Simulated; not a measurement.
# What HF and r²SCAN cost for BSi2H5Cl

BSi2H5Cl (SMILES [BH3-][SiH+][SiH]Cl) has 9 atoms, and is taken here as neutral and with spin multiplicity 2. A run at the r²SCAN-D4/def2-SVP level (93 basis functions) needed 2.6 s, on 2 threads of an Intel Xeon Platinum 8259CL (Cascade Lake). Every run below took under ten seconds.

Neighbour distances include: Si–Cl 2.05 Å, Si–Si 2.26 Å, B–Si 1.97 Å, Si–H 1.47 to 1.50 Å. Single points, run with an electronic-structure code. Settings: unrestricted. Each one ran with 2 threads of an Intel Xeon Platinum 8259CL (Cascade Lake).
- r²SCAN-D4 (def2-SVP, 93 functions; no search from other starts): 2.6 s; energy −1066.53754 hartree
- HF (STO-3G, 37 functions): 0.40 s; energy −1053.00655 hartree

No ratio is drawn from the two times, since the runs differ in settings.

The r²SCAN-D4/def2-SVP run was launched with `dft run input.yaml --threads 2 --pin off --max-ram 4350MiB --events-out events.jsonl --progress --plain --runs-dir runs`.

Times are wall-clock times, each measured once on a shared host, where other jobs can slow it. The times of the program are those of a development build of December 2026. Unless noted, its times include a search for a lower state from other starts. The results hold for the settings shown, and need not be converged.
